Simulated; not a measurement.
# The cost of calculations on C3H3CuO

C3H3CuO has 8 atoms, and is taken here as neutral and with spin multiplicity 1. A run at the CCSD(T)/def2-TZVPP level (230 basis functions) took 5.9 min, on 4 threads of an Arm Neoverse V2, building on an earlier run. Every run below took under ten minutes.

Neighbour distances: Cu–C 1.81 to 1.89 Å, C–O 1.14 Å, C–C 1.35 Å, C–H 1.10 Å. Single points, run with an electronic-structure code. Settings: no search from other starts; started from an earlier run. Each run used 4 threads of an Arm Neoverse V2.

| Method | Basis | Energy (hartree) | Correlation energy (hartree) | HOMO–LUMO gap (eV) | Dipole (D) | Wall time | Notes |
| --- | --- | --- | --- | --- | --- | --- | --- |
| BLYP-D4 | def2-TZVP (187 functions) | −1831.99373 | – | 2.51 | – | 1.6 s |  |
| PBE-D4 | def2-TZVP (187 functions) | −1831.46488 | – | 2.49 | 2.32 | 1.9 s | also forces |
| r²SCAN-D4 | def2-TZVP (187 functions) | −1831.80941 | – | 2.77 | – | 3.6 s |  |
| B3LYP-D4 | def2-TZVP (187 functions) | −1831.98349 | – | 4.04 | – | 2.1 s |  |
| HSE06-D4 | def2-TZVP (187 functions) | −1831.43592 | – | 3.64 | – | 2.4 s |  |
| PBE0-D4 | def2-TZVP (187 functions) | −1831.44906 | – | 4.43 | – | 2.3 s |  |
| PBE-QIDH | def2-TZVP (187 functions) | −1831.12971 | – | – | – | 3.6 s | 13 frozen orbitals |
| MP2 | def2-TZVP (187 functions) | −1830.33618 | −1.16965 | – | – | 1.8 s | 13 frozen orbitals |
| RPA@PBE | def2-TZVP (187 functions) | −1830.73343 | −1.66369 | – | – | 3.3 s | 13 frozen orbitals |
| CCSD(T) | def2-TZVPP (230 functions) | −1830.41452 | −1.24573 | – | – | 5.9 min | 13 frozen orbitals |

No ratio to PBE-D4/def2-TZVP is drawn for the higher levels, since the runs differ in settings.

The CCSD(T)/def2-TZVPP run was launched with `dft run in.yaml --threads 4 --pin off --events-out ev --progress --plain --max-ram 3916MiB`.

Times are wall-clock times, each measured once on a shared host, where other jobs can slow it. The times of the program are those of a development build of December 2026. The results hold for the settings shown, and need not be converged.
